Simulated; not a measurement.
# Si2S3: results and run times by method

The system is a crystal of composition Si2S3. A relaxation of cell and atoms at the r²SCAN level (5 atoms, 6×6×6 k mesh) took 73 s, on 1 thread of an Arm Neoverse V2. Every run below took under five minutes.

Starting cell: 5 atoms, space group R-3m, edges of 8.617 Å, angles of 24.2°, 18.85 Å³ per atom. Relaxations of cell and atoms, computed with an electronic-structure code. Settings: a 6×6×6 k mesh; no spin polarisation. Hardware for each run: 1 thread of an Arm Neoverse V2.

| Method | Basis | Relaxed volume (Å³/atom) | Gap (eV) | Wall time |
| --- | --- | --- | --- | --- |
| PBE | PAW, 420 eV | 19.11 | none | 25 s |
| r²SCAN | PAW, 500 eV | 17.95 | none | 73 s |

No cost ratio is given, since the runs differ in settings.

The r²SCAN run was launched with `dft run input.yaml --threads 1 --pin off --max-ram 2560MiB --backend cpu --events-out ev --progress --plain --runs-dir out`.

Times are wall-clock times, each measured once on a host shared with other jobs, which makes it rough. The program was a development build of December 2026, and later builds may differ in speed. Results belong to these settings; their convergence is not shown here.
